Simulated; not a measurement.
# CH3BF2 at 2 levels of theory: results, times and hardware

CH3BF2 (SMILES CB(F)F) has 7 atoms, and is taken here as neutral and with spin multiplicity 3, which need not be its ground state. A run at the ωB97X-V/def2-SVP level (71 basis functions) needed 3.6 s, on 4 threads of an Arm Neoverse V1. Every run below took under ten seconds.

Neighbour distances: B–F 1.32 Å, B–C 1.55 Å, C–H 1.09 Å. Single point, run with an electronic-structure code. Settings: def2-SVP (71 functions); unrestricted. ωB97X-V took 3.6 s on 4 threads of an Arm Neoverse V1. Result: energy −263.98375 hartree.

Another geometry was used too. Neighbour distances: B–F 1.32 Å, B–C 1.57 Å, C–H 1.09 Å. Single point, run with an electronic-structure code. Settings: def2-SVP (71 functions); unrestricted; no search from other starts. r²SCAN-D4 took 6.6 s on 1 thread of an AMD EPYC (Zen 3). Result: energy −263.96251 hartree.

The ωB97X-V run was launched with `dft run in.yaml --threads 4 --pin off --events-out ev --progress --plain --max-ram 10444MiB`.

Times are wall-clock times, each measured once on a shared host, where other jobs can slow it. The program was a development build of December 2026, and later builds may differ in speed. Unless noted, its times include a search for a lower state from other starts. The results hold for the settings shown, and need not be converged.
